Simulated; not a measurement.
# What HF and r²SCAN cost for CH3BFSn

CH3BFSn (SMILES [CH2]=[Sn][BH]F) has 7 atoms, and is taken here as neutral and with spin multiplicity 2. A run at the r²SCAN-D4/def2-SVP level (83 basis functions) needed 3.3 s, on 2 threads of an Arm Neoverse V2.

Neighbour distances include: Sn–C 2.10 Å, B–Sn 2.43 Å, B–F 1.31 Å, C–H 1.08 Å. Single points, run with an electronic-structure code. Settings: unrestricted. Each one ran with 2 threads of an Arm Neoverse V2.
- r²SCAN-D4 (def2-SVP, 83 functions; no search from other starts; core potential): 3.3 s; energy −378.71108 hartree
- HF (STO-3G, 45 functions): 1.4 s; energy −6124.80859 hartree

No ratio is drawn from the two times, since the runs differ in settings. ⟨S²⟩ of the unrestricted determinant reaches 1.12, against 0.75 for a pure spin state.

The r²SCAN-D4/def2-SVP run was launched with `dft run input.yaml --threads 2 --pin off --max-ram 4350MiB --events-out events.jsonl --progress --plain --runs-dir runs`.

Each time is the wall time of a single run on a host shared with other jobs, which makes it rough. The program was a development build of December 2026, and later builds may differ in speed. Unless noted, its times include a search for a lower state from other starts. Results belong to these settings; their convergence is not shown here.
